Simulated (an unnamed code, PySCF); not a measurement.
C4H3NO2: results and run times by method

C4H3NO2 (SMILES O=Cc1cnoc1) has 10 atoms, and is taken here as neutral and with spin multiplicity 1. An NMR calculation at the PBE0/pcSseg-1 level (134 basis functions) needed 13 s in PySCF, on 1 thread of an Arm Neoverse V1.

Neighbour distances include: N–O 1.36 Å, C–O 1.20 to 1.32 Å, C–N 1.30 Å, C–C 1.38 to 1.46 Å. NMR calculations with field gradients, computed with PySCF 2.14.0 (with in-house routines). Settings: density fitting. Each run used 1 thread of an Arm Neoverse V1.

Method   Basis                        Mean C shielding (ppm)  Mean H shielding (ppm)  HOMO–LUMO gap (eV)  Wall time  Notes
revPBE   aug-cc-pVDZ (188 functions)  45.6                    22.29                   3.37                32 s       also a triplet excitation
PBE0     pcSseg-1 (134 functions)     27.1                    22.35                   6.06                13 s
ωB97X-D  def2-SVP (113 functions)     43.5                    22.87                   9.80                11 s

No ratio to revPBE/aug-cc-pVDZ is drawn for PBE0/pcSseg-1 or ωB97X-D/def2-SVP, since the runs differ in settings.

Another geometry was used too. Neighbour distances include: N–O 1.35 Å, C–O 1.20 to 1.32 Å, C–N 1.30 Å, C–C 1.38 to 1.46 Å. Single point, run with the unnamed code. Settings: def2-SVP (113 functions); no search from other starts. r²SCAN-D4 result: energy −358.89769 hartree.

The r²SCAN-D4/def2-SVP run was launched with:
    dft run input.yaml --threads 2 --pin off --max-ram 4350MiB --events-out events.jsonl --progress --plain --runs-dir runs

Each time is the wall time of a single run on a host shared with other jobs, which makes it rough. The results hold for the settings shown, and need not be converged.
